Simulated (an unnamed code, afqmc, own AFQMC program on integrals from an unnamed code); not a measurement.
What PBE and CCSD(T) cost for NH2S

NH2S has 4 atoms, and is taken here as neutral and with spin multiplicity 2. A run at the CCSD(T)/def2-QZVPP level (187 basis functions) finished in 7.2 min in the unnamed code, on 1 thread of an Arm Neoverse V2.

Neighbour distances: N–S 1.62 Å, S–H 1.35 Å, N–H 1.02 Å. Single points, computed with the unnamed code.

Method    Basis                       Energy (hartree)  Correlation energy (hartree)  Wall time  Hardware                                            Notes
BLYP      def2-QZVPP (187 functions)  −454.12973        –                             3.3 s      1 thread, Arm Neoverse V2                           unrestricted
PBE       def2-QZVPP (187 functions)  −453.90708        –                             3.0 s      1 thread, Arm Neoverse V2                           unrestricted
B97M-V    def2-QZVPP (187 functions)  −454.02444        –                             12 s       1 thread, Arm Neoverse V2                           unrestricted
r²SCAN    def2-QZVPP (187 functions)  −454.08292        –                             6.5 s      1 thread, Arm Neoverse V2                           unrestricted
HF        def2-QZVPP (187 functions)  −453.14483        –                             2.6 s      1 thread, Arm Neoverse V2                           unrestricted
B3LYP     def2-QZVPP (187 functions)  −454.16065        –                             4.0 s      1 thread, Arm Neoverse V2                           unrestricted
PBE0      def2-QZVPP (187 functions)  −453.93546        –                             4.3 s      1 thread, Arm Neoverse V2                           unrestricted
ωB97M-V   def2-QZVPP (187 functions)  −454.08984        –                             12 s       1 thread, Arm Neoverse V2                           unrestricted
B2PLYP    def2-QZVPP (187 functions)  −453.97525        –                             8.5 s      1 thread, Arm Neoverse V2                           6 frozen orbitals; unrestricted
MP2       cc-pVDZ (42 functions)      −453.36948        −0.28423                      0.18 s     1 thread, AMD EPYC 9R45 (Zen 5)                     6 frozen orbitals; restricted open-shell
RPA@PBE   cc-pVDZ (42 functions)      −453.54589        −0.47877                      0.45 s     1 thread, AMD EPYC 9R45 (Zen 5)                     6 frozen orbitals; unrestricted
CCSD(T)   def2-TZVPP (101 functions)  −453.53932        −0.40919                      4.4 s      1 × NVIDIA H100 + 2 threads, AMD EPYC 7R13 (Zen 3)  6 frozen orbitals; unrestricted
CCSD(T)   def2-QZVPP (187 functions)  −453.58205        −0.43722                      7.2 min    1 thread, Arm Neoverse V2                           6 frozen orbitals; unrestricted
CCSDT     6-31G (26 functions)        −453.14825        −0.17451                      1.1 s      1 thread, AMD EPYC 9R45 (Zen 5)                     6 frozen orbitals; restricted open-shell
CCSDT(Q)  cc-pVDZ (42 functions)      −453.41122        −0.31964                      21 s       1 thread, Arm Neoverse V2                           6 frozen orbitals; unrestricted

No ratio to PBE/def2-QZVPP is drawn for the higher levels, because of different hardware or settings or searches for a lower state.

The geometry is the same as above. Single point, computed with afqmc (an in-house AFQMC program). Settings: cc-pVDZ (42 functions); unrestricted; 13 correlated electrons; integrals made beforehand. AFQMC/HF (phaseless, with the HF trial state; statistical error 1.95 millihartree) result: energy −453.40982 hartree.

The CCSD(T)/def2-QZVPP run was launched with:
    dft run in.yaml --threads 1 --pin off --events-out ev --progress --plain --max-ram 1843MiB

Times are wall-clock times, each measured once on a shared host, where other jobs can slow it. Other jobs may have used the GPU too. The times of the unnamed code are those of a development build of December 2026. Unless noted, its times include a search for a lower state from other starts. Results belong to these settings; their convergence is not shown here.
